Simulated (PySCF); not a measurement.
# The cost of calculations on C4H12OP2Si

C4H12OP2Si (SMILES CC(=O)CP(P)C[SiH3]) has 20 atoms, and is taken here as neutral and with spin multiplicity 1. An NMR calculation at the PBE0/pcSseg-1 level (217 basis functions) needed 44 s in PySCF, on 1 thread of an Intel Xeon Platinum 8488C (Sapphire Rapids). Every run below took under a minute.

Neighbour distances include: P–P 2.24 Å, C–P 1.86 to 1.88 Å, Si–C 1.89 Å, C–O 1.21 Å. NMR calculations, computed with PySCF 2.14.0 (with in-house routines). Settings: pcSseg-1 (217 functions); density fitting. Each run used 1 thread of an Intel Xeon Platinum 8488C (Sapphire Rapids).
- PBE0 (continuum solvent, methanol): 44 s; mean C shielding 110.1 ppm, mean H shielding 28.59 ppm, HOMO–LUMO gap 5.75 eV
- ωB97X-D: 51 s; mean C shielding 111.9 ppm, mean H shielding 28.92 ppm, HOMO–LUMO gap 9.28 eV

No cost ratio is given, since the runs differ in settings.

Each time is the wall time of a single run on a host shared with other jobs, which makes it rough. Results belong to these settings; their convergence is not shown here.
